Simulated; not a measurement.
# InGa5 at 3 levels of theory: results, times and hardware

InGa5 has 6 atoms, and is taken here with a charge of −1 and with spin multiplicity 2. A run at the B2PLYP/def2-SVP level (186 basis functions) finished in 33 s, on 4 threads of an Arm Neoverse V2, building on an earlier run. Every run below took under a minute.

Neighbour distances: In–Ga 2.80 Å, Ga–Ga 2.52 to 2.57 Å. Single points, run with an electronic-structure code. Settings: def2-SVP (186 functions); unrestricted; no search from other starts; core potential. Hardware for each run: 4 threads of an Arm Neoverse V2.

| Method | Energy (hartree) | Wall time | Notes |
| --- | --- | --- | --- |
| PBE-D4 | −9811.93583 | 7.5 s | started from an earlier run |
| PBE0-D4 | −9812.09529 | 21 s |  |
| B2PLYP | −9811.22548 | 33 s | 49 frozen orbitals; started from an earlier run |

No ratio to PBE-D4 is drawn for PBE0-D4 or B2PLYP, because of different settings or a start from an earlier run. The highest filled level lies above zero in at least one run, where the extra charge is then held only by the finite basis.

The B2PLYP run was launched with `dft run in.yaml --threads 4 --pin off --events-out ev --progress --plain --max-ram 4787MiB`.

Each time is the wall time of a single run on a shared host, where other jobs can slow it. The program was a development build of December 2026, and later builds may differ in speed. The results hold for the settings shown, and need not be converged.
